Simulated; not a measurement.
The cost of calculations on CH4BF2N

CH4BF2N (SMILES NCB(F)F) has 9 atoms, and is taken here as neutral and with spin multiplicity 1. A run at the MP2/def2-TZVPP level (211 basis functions) needed 7.2 s, on 1 thread of an Arm Neoverse V1. Every run below took under a minute.

Neighbour distances include: B–F 1.33 Å, C–N 1.47 Å, B–C 1.57 Å, N–H 1.02 Å. Single points, computed with an electronic-structure code. Hardware for each run: 1 thread of an Arm Neoverse V1.

Method   Basis                       Energy (hartree)  Correlation energy (hartree)  HOMO–LUMO gap (eV)  Dipole (D)  Wall time  Notes
PBE0     def2-TZVPD (227 functions)  −319.72292        –                             7.00                0.38        12 s       also forces
MP2      def2-TZVPP (211 functions)  −319.44903        −0.97606                      –                   –           7.2 s      5 frozen orbitals
CCSD(T)  def2-SVP (90 functions)     −318.89211        −0.80793                      –                   –           13 s       5 frozen orbitals

No ratio to PBE0/def2-TZVPD is drawn for MP2/def2-TZVPP or CCSD(T)/def2-SVP, since the runs differ in settings.

Another geometry was used too. Neighbour distances include: B–F 1.32 Å, C–N 1.47 Å, B–C 1.59 Å, N–H 1.01 to 1.02 Å. Single point, run with an electronic-structure code. Settings: def2-SVP (90 functions); no search from other starts. r²SCAN-D4 took 2.9 s on 1 thread of an Arm Neoverse V1. Result: energy −319.51758 hartree.

The MP2/def2-TZVPP run was launched with:
    dft run input.yaml --threads 1 --pin off --max-ram 2610MiB --events-out events.jsonl --progress --plain --runs-dir runs

Each time is the wall time of a single run on a shared host, where other jobs can slow it. The program was a development build of December 2026, and later builds may differ in speed. Unless noted, its times include a search for a lower state from other starts. Results belong to these settings; their convergence is not shown here.
